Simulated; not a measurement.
# C2H6BNO: results and run times by method

C2H6BNO has 11 atoms, and is taken here as neutral and with spin multiplicity 1. A run at the CCSD(T)/def2-TZVPP level (239 basis functions) finished in 2.0 min, on 4 threads of an Arm Neoverse V1. Every run below took under five minutes.

Neighbour distances include: C–O 1.41 to 1.44 Å, C–N 1.47 to 1.52 Å, B–N 1.62 Å, B–C 1.55 Å. Single points, run with an electronic-structure code. Each run used 4 threads of an Arm Neoverse V1.

| Method | Basis | Energy (hartree) | Correlation energy (hartree) | HOMO–LUMO gap (eV) | Dipole (D) | Wall time | Notes |
| --- | --- | --- | --- | --- | --- | --- | --- |
| BLYP-D4 | def2-TZVPP (239 functions) | −234.59646 | – | 4.90 | – | 2.0 s |  |
| revPBE-D4 | def2-TZVPP (239 functions) | −234.62409 | – | 4.97 | – | 1.9 s |  |
| B97M-V | def2-TZVPP (239 functions) | −234.64598 | – | 5.63 | – | 8.5 s |  |
| r²SCAN-D4 | def2-TZVPP (239 functions) | −234.53516 | – | 5.82 | 3.82 | 4.6 s | also forces |
| BHLYP-D4 | def2-TZVPP (239 functions) | −234.53940 | – | 9.41 | – | 2.4 s |  |
| HSE06-D4 | def2-TZVPP (239 functions) | −234.38855 | – | 6.56 | – | 2.5 s |  |
| PBE0-D4 | def2-TZVPP (239 functions) | −234.40168 | – | 7.34 | – | 2.3 s |  |
| B2PLYP | def2-TZVPP (239 functions) | −234.47363 | – | – | – | 4.4 s | 5 frozen orbitals |
| MP2 | def2-QZVPP (465 functions) | −234.19224 | −0.94475 | – | – | 20 s | 5 frozen orbitals |
| RPA@PBE | def2-TZVPP (239 functions) | −234.61078 | −1.42726 | – | – | 4.8 s | 5 frozen orbitals |
| CCSD(T) | def2-TZVPP (239 functions) | −234.19109 | −0.95436 | – | – | 2.0 min | 5 frozen orbitals |

On like hardware and at like settings, B2PLYP/def2-TZVPP took about 2.2 times as long as BLYP-D4/def2-TZVPP, RPA@PBE/def2-TZVPP about 2.4 times and CCSD(T)/def2-TZVPP about 59 times. No ratio to BLYP-D4/def2-TZVPP is drawn for r²SCAN-D4/def2-TZVPP or MP2/def2-QZVPP, since the runs differ in settings.

Times are wall-clock times, each measured once on a host shared with other jobs, which makes it rough. The program was a development build of December 2026, and later builds may differ in speed. Unless noted, its times include a search for a lower state from other starts. The results hold for the settings shown, and need not be converged.
